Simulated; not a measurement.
Au2Cl: results and run times by method

Au2Cl has 3 atoms, and is taken here with a charge of +1 and with spin multiplicity 1. A run at the CCSD(T)/def2-TZVPP level (154 basis functions) finished in 38 s, on 2 threads of an Arm Neoverse V2, building on an earlier run. Every run below took under a minute.

Neighbour distances: Au–Au 2.87 Å, Au–Cl 2.32 Å. Single points, computed with an electronic-structure code. Settings: no search from other starts; core potential; started from an earlier run. Each one ran with 2 threads of an Arm Neoverse V2.

Method      Basis                       Energy (hartree)  Correlation energy (hartree)  HOMO–LUMO gap (eV)  Wall time  Notes
PBE-D4      def2-TZVP (117 functions)   −731.31004        –                             1.98                1.9 s      also forces
r²SCAN-D4   def2-TZVP (117 functions)   −731.49460        –                             2.37                4.4 s
HF          def2-TZVP (117 functions)   −728.88018        –                             10.63               1.1 s
B3LYP-D4    def2-TZVP (117 functions)   −731.52793        –                             3.68                2.3 s
LC-ωPBE     def2-TZVP (117 functions)   −731.32160        –                             9.11                2.4 s
r²SCANh-D4  def2-TZVP (117 functions)   −731.44529        –                             3.23                4.9 s
MP2         def2-TZVP (117 functions)   −729.85909        −0.97891                      –                   1.4 s      5 frozen orbitals
RPA@PBE     def2-TZVP (117 functions)   −730.14573        −1.33491                      –                   3.8 s      5 frozen orbitals
CCSD(T)     def2-TZVPP (154 functions)  −730.23028        −1.34845                      –                   38 s       5 frozen orbitals

No ratio to PBE-D4/def2-TZVP is drawn for the higher levels, since the runs differ in settings.

The CCSD(T)/def2-TZVPP run was launched with:
    dft run in.yaml --threads 2 --pin off --events-out ev --progress --plain --max-ram 4352MiB

Times are wall-clock times, each measured once on a shared host, where other jobs can slow it. The times of the program are those of a development build of December 2026. Results belong to these settings; their convergence is not shown here.
